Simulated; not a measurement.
The cost of calculations on Be7O7

Be7O7 has 14 atoms, and is taken here as neutral and with spin multiplicity 1. A run at the CCSD(T)/def2-SVP level (161 basis functions) needed 2.1 min, on 4 threads of an Arm Neoverse V2, building on an earlier run. Every run below took under five minutes.

Neighbour distances: Be–O 1.43 to 1.64 Å, Be–Be 2.07 to 2.27 Å. Single points, run with an electronic-structure code. Settings: no search from other starts; started from an earlier run. Each run used 4 threads of an Arm Neoverse V2.

Method        Basis                      Energy (hartree)  Correlation energy (hartree)  HOMO–LUMO gap (eV)  Dipole (D)  Wall time  Notes
PBE-D4        def2-TZVP (350 functions)  −630.19002        –                             4.51                2.36        6.5 s      also forces
r²SCAN-D4     def2-TZVP (350 functions)  −630.64787        –                             5.31                –           11 s
CAM-B3LYP-D4  def2-TZVP (350 functions)  −630.73350        –                             9.01                –           10 s
PBE0-D4       def2-TZVP (350 functions)  −630.21229        –                             6.79                –           10 s
r²SCANh-D4    def2-TZVP (350 functions)  −630.61248        –                             6.12                –           13 s
CCSD(T)       def2-SVP (161 functions)   −628.37272        −1.53735                      –                   –           2.1 min    7 frozen orbitals

No ratio to PBE-D4/def2-TZVP is drawn for the higher levels, since the runs differ in settings.

The CCSD(T)/def2-SVP run was launched with:
    dft run in.yaml --threads 4 --pin off --events-out ev --progress --plain --max-ram 4787MiB

Times are wall-clock times, each measured once on a shared host, where other jobs can slow it. The times of the program are those of a development build of December 2026. Results belong to these settings; their convergence is not shown here.
